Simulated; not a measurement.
How long does MP2 take for C8H18MoO3?

C8H18MoO3 has 30 atoms, and is taken here as neutral and with spin multiplicity 1. A run at the MP2/def2-SVP level (275 basis functions) took 13 s, on 4 threads of an Arm Neoverse V2, building on an earlier run.

Neighbour distances include: Mo–O 1.89 Å, Mo–C 1.75 Å, C–O 1.40 Å, C–C 1.50 to 1.55 Å. Single points, run with an electronic-structure code. Settings: no search from other starts. Each one ran with 4 threads of an Arm Neoverse V2.

Method     Basis                      Energy (hartree)  Correlation energy (hartree)  HOMO–LUMO gap (eV)  Dipole (D)  Wall time  Notes
PBE-D4     def2-TZVP (489 functions)  −609.24282        –                             4.04                2.11        14 s       core potential; started from an earlier run; also forces
revPBE-D4  def2-TZVP (489 functions)  −609.83189        –                             4.05                –           12 s       core potential; started from an earlier run
r²SCAN-D4  def2-TZVP (489 functions)  −609.59528        –                             4.36                –           22 s       core potential; started from an earlier run
HF         STO-3G (100 functions)     −4467.30617       –                             13.50               –           1.6 s
B3LYP-D4   def2-TZVP (489 functions)  −609.93027        –                             5.64                –           28 s       core potential; started from an earlier run
PBE0-D4    def2-TZVP (489 functions)  −609.21748        –                             6.11                –           25 s       core potential; started from an earlier run
MP2        def2-SVP (275 functions)   −607.25993        −2.15574                      –                   –           13 s       11 frozen orbitals; core potential; started from an earlier run

No ratio to PBE-D4/def2-TZVP is drawn for the higher levels, since the runs differ in settings.

The MP2/def2-SVP run was launched with:
    dft run in.yaml --threads 4 --pin off --events-out ev --progress --plain --max-ram 6963MiB

Times are wall-clock times, each measured once on a shared host, where other jobs can slow it. The program was a development build of December 2026, and later builds may differ in speed. Results belong to these settings; their convergence is not shown here.
